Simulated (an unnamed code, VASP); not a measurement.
What LDA and r²SCAN cost for Ta5N5

The system is a slab of composition Ta5N5. A run at the r²SCAN level (10 atoms, 12×12×1 k mesh) needed 18 s in the unnamed code, on 4 threads of an Intel Xeon at 2.7 GHz.

Cell: 10 atoms, edges of 3.069, 3.069 and 24.680 Å, angles of 90°. Single points, run with the unnamed code. Settings: a 12×12×1 k mesh; no spin polarisation. Each run used 4 threads of an Intel Xeon at 2.7 GHz.

Method  Basis        Gap (eV)  Wall time
LDA     PAW, 420 eV  none      11 s
r²SCAN  PAW, 500 eV  none      18 s

No ratio is drawn from the two times, since the runs differ in settings.

Another structure of this composition, at the start: 10 atoms, edges of 3.109, 3.109 and 26.423 Å, angles of 90°, 90° and 120°. Relaxation of the atoms, computed with VASP 6.6.1. Settings: plane waves to 520 eV with PAW (N, Ta_pv); a 12×12×1 k mesh; no spin polarisation; r²SCAN. Result: no gap.

The r²SCAN (unnamed code) run was launched with:
    dft run input.yaml --threads 4 --pin off --max-ram 11776MiB --backend cpu --events-out ev --progress --plain --runs-dir out

Times are wall-clock times, each measured once on a shared host, where other jobs can slow it. The unnamed code was a development build of December 2026, and later builds may differ in speed. Results belong to these settings; their convergence is not shown here.
